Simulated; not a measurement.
# Timings for CH2Li: PBE, CCSD(T) and more

CH2Li has 4 atoms, and is taken here with a charge of −1 and with spin multiplicity 1. A run at the CCSD(T)/def2-TZVPPD level (93 basis functions) took 3.5 s, on 2 threads of an Arm Neoverse V2. Every run below took under ten seconds.

Neighbour distances: Li–C 1.93 Å, C–H 1.11 Å. Single points, computed with an electronic-structure code. Settings: def2-TZVPPD (93 functions). Each run used 2 threads of an Arm Neoverse V2.

| Method | Energy (hartree) | Correlation energy (hartree) | HOMO–LUMO gap (eV) | Wall time | Notes |
| --- | --- | --- | --- | --- | --- |
| PBE-D4 | −46.66295 | – | – | 2.3 s |  |
| r²SCAN-D4 | −46.70319 | – | – | 2.4 s |  |
| B3LYP-D4 | −46.75438 | – | – | 1.2 s |  |
| PBE0-D4 | −46.66090 | – | 1.11 | 1.0 s |  |
| ωB97M-V | −46.69096 | – | – | 3.0 s |  |
| CCSD(T) | −46.64266 | −0.29701 | – | 3.5 s | 1 frozen orbital |

With matching settings and hardware, r²SCAN-D4 took about as long as PBE-D4, ωB97M-V about 1.3 times as long and CCSD(T) about 1.5 times as long. The highest filled level lies above zero in at least one run, where the extra charge is then held only by the finite basis. The T1 diagnostic reaches 0.056, so coupled cluster is less dependable here than usual.

The CCSD(T) run was launched with `dft run in.yaml --threads 2 --pin off --events-out ev --progress --plain --max-ram 4352MiB`.

Times are wall-clock times, each measured once on a host shared with other jobs, which makes it rough. The program was a development build of December 2026, and later builds may differ in speed. Unless noted, its times include a search for a lower state from other starts. The results hold for the settings shown, and need not be converged.
